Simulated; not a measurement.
W24NS47 at 3 levels of theory: results, times and hardware

The system is a supercell of composition W24NS47. A run at the HSE06 level (72 atoms, 1×1×1 shifted k mesh) finished in 66 s, on one NVIDIA H100 GPU and 4 threads of an AMD EPYC 7R13 (Zen 3), building on an earlier run. Every run below took under five minutes.

Cell: 72 atoms, edges of 10.833, 10.833 and 12.165 Å, angles of 90°, 90° and 120°, 17.17 Å³ per atom. Single points with forces, run with an electronic-structure code. Settings: spin-polarised; total moment held. Each one ran with one NVIDIA H100 GPU and 4 threads of an AMD EPYC 7R13 (Zen 3).

Method  Basis                         k mesh         Gap (eV)  Largest force (eV/Å)  Net moment (μB)  Wall time  Notes
PBE     PAW (an earlier set), 420 eV  2×2×2 shifted  none      0.131                 1.00             24 s       started from an earlier run; also populations, field gradients and analysis of states
r²SCAN  PAW (an earlier set), 500 eV  2×2×2 shifted  none      0.273                 1.00             12 s
HSE06   PAW (an earlier set), 420 eV  1×1×1 shifted  0.63      0.624                 1.00             66 s       started from an earlier run; also populations, field gradients and analysis of states

No ratio to PBE is drawn for r²SCAN or HSE06, since the runs differ in settings. At one k point in this cell, the results of HSE06 may be off.

Each time is the wall time of a single run on a shared host, where other jobs can slow it. Other jobs may have used the GPU too. The program was a development build of December 2026, and later builds may differ in speed. With spin, its times can include a search for a lower state. Gaps lie between the cell's highest filled and lowest empty level on the k mesh. The results hold for the settings shown, and need not be converged.
